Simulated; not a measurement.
# How long does CCSD(T) take for C3H6OSi?

C3H6OSi (SMILES C#C[SiH2]CO) has 11 atoms, and is taken here as neutral and with spin multiplicity 1. A run at the CCSD(T)/def2-TZVPP level (250 basis functions) needed 98 s, on 4 threads of a virtual AMD Turin. Every run below took under five minutes.

Neighbour distances include: Si–C 1.83 to 1.89 Å, C–O 1.42 Å, C–C 1.21 Å, Si–H 1.48 to 1.49 Å. Single points, computed with an electronic-structure code. Each run used 4 threads of a virtual AMD Turin.

| Method | Basis | Energy (hartree) | Correlation energy (hartree) | HOMO–LUMO gap (eV) | Dipole (D) | Wall time | Notes |
| --- | --- | --- | --- | --- | --- | --- | --- |
| LDA | def2-TZVPP (250 functions) | −479.84859 | – | 4.70 | – | 1.3 s |  |
| revPBE-D4 | def2-TZVPP (250 functions) | −482.56410 | – | 4.84 | – | 1.6 s |  |
| B97M-V | def2-TZVPP (250 functions) | −482.56347 | – | 5.49 | – | 4.7 s |  |
| r²SCAN-D4 | def2-TZVPP (250 functions) | −482.52254 | – | 5.35 | 1.38 | 2.9 s | also forces |
| HSE06-D4 | def2-TZVPP (250 functions) | −482.29617 | – | 6.46 | – | 2.8 s |  |
| PBE0-D4 | def2-TZVPP (250 functions) | −482.31358 | – | 7.24 | – | 2.2 s |  |
| ωB97X-V | def2-TZVPP (250 functions) | −482.55182 | – | 11.79 | – | 5.5 s |  |
| PBE-QIDH | def2-TZVPP (250 functions) | −482.19363 | – | – | – | 4.1 s | 9 frozen orbitals |
| MP2 | def2-QZVPP (478 functions) | −481.82851 | −0.89565 | – | – | 25 s | 9 frozen orbitals |
| RPA@PBE | def2-TZVPP (250 functions) | −482.23326 | −1.37409 | – | – | 6.0 s | 9 frozen orbitals |
| CCSD(T) | def2-TZVPP (250 functions) | −481.82700 | −0.91177 | – | – | 98 s | 9 frozen orbitals |

At the same numerical settings on the same kind of machine, PBE-QIDH/def2-TZVPP took about 3.3 times as long as LDA/def2-TZVPP, RPA@PBE/def2-TZVPP about 4.8 times and CCSD(T)/def2-TZVPP about 77 times. No ratio to LDA/def2-TZVPP is drawn for r²SCAN-D4/def2-TZVPP or MP2/def2-QZVPP, since the runs differ in settings.

Each time is the wall time of a single run on a shared host, where other jobs can slow it. The program was a development build of December 2026, and later builds may differ in speed. Unless noted, its times include a search for a lower state from other starts. Results belong to these settings; their convergence is not shown here.
